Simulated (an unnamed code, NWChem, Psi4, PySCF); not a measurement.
What PBE and CCSD(T) cost for Na2H2

Na2H2 has 4 atoms, and is taken here as neutral and with spin multiplicity 1. A run at the CCSD(T)/def2-TZVPP level (92 basis functions) finished in 4.1 s in the unnamed code, on 4 threads of an Intel Xeon at 2.5 GHz, building on an earlier run. Every run below took under a minute.

Neighbour distances: Na–Na 2.81 Å, Na–H 2.10 Å. Single points, run with the unnamed code. Settings: no search from other starts. Each one ran with 4 threads of an Intel Xeon at 2.5 GHz.

Method        Basis                      Energy (hartree)  Correlation energy (hartree)  HOMO–LUMO gap (eV)  Wall time  Notes
BLYP-D4       def2-TZVP (76 functions)   −325.75352        –                             2.62                1.1 s      started from an earlier run
PBE-D4        def2-TZVP (76 functions)   −325.51263        –                             2.71                0.86 s     started from an earlier run
r²SCAN-D4     def2-TZVP (76 functions)   −325.68813        –                             3.57                1.8 s      started from an earlier run; also forces
HF            6-31G (30 functions)       −324.80168        –                             8.02                0.26 s
B3LYP-D4      def2-TZVP (76 functions)   −325.79152        –                             3.89                1.1 s      started from an earlier run
BHLYP-D4      def2-TZVP (76 functions)   −325.73510        –                             5.62                1.0 s      started from an earlier run
CAM-B3LYP-D4  def2-TZVP (76 functions)   −325.73767        –                             6.07                1.3 s      started from an earlier run
B2PLYP        def2-TZVP (76 functions)   −325.60488        –                             –                   1.5 s      2 frozen orbitals; started from an earlier run
MP2           def2-TZVP (76 functions)   −325.20455        −0.37301                      –                   0.66 s     2 frozen orbitals; started from an earlier run
RPA@PBE       def2-TZVP (76 functions)   −325.41823        −0.59943                      –                   1.7 s      2 frozen orbitals; started from an earlier run
CCSD(T)       def2-TZVPP (92 functions)  −325.24456        −0.41225                      –                   4.1 s      2 frozen orbitals; started from an earlier run

No ratio to PBE-D4/def2-TZVP is drawn for the higher levels, because of different settings or a start from an earlier run.

Another geometry was used too. Neighbour distances: Na–Na 2.68 Å, Na–H 1.90 to 1.92 Å. Single points, computed with PySCF 2.14.0. Settings: ccECP-cc-pVDZ (36 functions); core potential. Hardware for each run: 1 thread of an Arm Neoverse V2.

Method    Energy (hartree)  Correlation energy (hartree)  HOMO–LUMO gap (eV)  Dipole (D)
PBE       −1.55221          –                             3.19                0.04
r²SCAN    −1.55640          –                             3.95                0.04
PBE0      −1.55316          –                             4.74                0.04
B2PLYP    −1.54905          –                             –                   –
MP2       −1.52644          −0.04536                      –                   –
CISD      −1.54037          −0.05930                      –                   –
CCSD(T)   −1.54183          −0.06075                      –                   –
CCSDT(Q)  −1.54194          −0.06087                      –                   –

The geometry is the same as just above. Single points, run with Psi4 1.11.

Method      Basis                    Energy (hartree)  Correlation energy (hartree)  HOMO–LUMO gap (eV)  Dipole (D)  Hardware                                       Notes
TPSSh       cc-pVTZ (96 functions)   −325.77195        –                             3.56                0.04        1 thread, Intel Xeon 6975P-C (Granite Rapids)
DSD-PBEP86  cc-pVTZ (96 functions)   −325.23718        –                             –                   –           1 thread, Intel Xeon 6975P-C (Granite Rapids)  2 frozen orbitals; density fitting for correlation
MP3         cc-pVTZ (96 functions)   −324.92529        −0.09553                      –                   –           1 thread, Intel Xeon 6975P-C (Granite Rapids)  2 frozen orbitals
CCSD(T)     def2-SVP (40 functions)  −324.75723        −0.05975                      –                   –           1 thread, Intel Xeon at 2.6 GHz (Ice Lake)     2 frozen orbitals

No ratio to TPSSh/cc-pVTZ is drawn for DSD-PBEP86/cc-pVTZ, MP3/cc-pVTZ or CCSD(T)/def2-SVP, since the runs differ in hardware or settings.

The geometry is the same as just above. Single points, computed with NWChem 7.3.0.

Method   Basis                     Energy (hartree)  Correlation energy (hartree)  HOMO–LUMO gap (eV)  Dipole (D)  Hardware                                       Notes
PBE      6-31G (30 functions)      −325.46934        –                             2.64                0.04        1 thread, AMD EPYC 7R43 (Zen 3)                also forces
TPSS-D2  SBKJC-VDZ (20 functions)  −1.53533          –                             3.08                0.05        1 thread, Intel Xeon 6975P-C (Granite Rapids)  core potential; also forces
PBE0     6-31G (30 functions)      −325.50216        –                             4.20                0.04        1 thread, AMD EPYC 7R43 (Zen 3)                also forces
CCSD(T)  def2-SVP (40 functions)   −324.75723        −0.05975                      –                   –           1 thread, AMD EPYC 7R43 (Zen 3)                2 frozen orbitals

The CCSD(T)/def2-TZVPP run was launched with:
    dft run in.yaml --threads 4 --pin off --events-out ev --progress --plain --max-ram 3916MiB

Times are wall-clock times, each measured once on a host shared with other jobs, which makes it rough. The unnamed code was a development build of December 2026, and later builds may differ in speed. Results belong to these settings; their convergence is not shown here.
